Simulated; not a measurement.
# How long does B2PLYP take for B2NH4OCl?

B2NH4OCl has 9 atoms, and is taken here with a charge of +1 and with spin multiplicity 2. A run at the B2PLYP/cc-pVDZ level (94 basis functions) took 10 s, on 2 threads of an Arm Neoverse V2. Every run below took under a minute.

Neighbour distances include: B–Cl 1.77 Å, B–O 1.35 to 1.38 Å, B–N 1.39 Å, N–H 1.00 to 1.01 Å. Single points with forces, run with an electronic-structure code. Settings: unrestricted; density fitting. Hardware for each run: 2 threads of an Arm Neoverse V2.

| Method | Basis | Energy (hartree) | Wall time | Notes |
| --- | --- | --- | --- | --- |
| revPBE0 | def2-mTZVPP (133 functions) | −641.98288 | 6.5 s |  |
| B2PLYP | cc-pVDZ (94 functions) | −641.74919 | 10 s | 9 frozen orbitals |

No cost ratio is given, since the runs differ in settings.

The B2PLYP/cc-pVDZ run was launched with `dft run in.yaml --threads 2 --pin off --events-out ev --progress --plain --max-ram 4352MiB`.

Times are wall-clock times, each measured once on a shared host, where other jobs can slow it. The program was a development build of December 2026, and later builds may differ in speed. Unless noted, its times include a search for a lower state from other starts. Results belong to these settings; their convergence is not shown here.
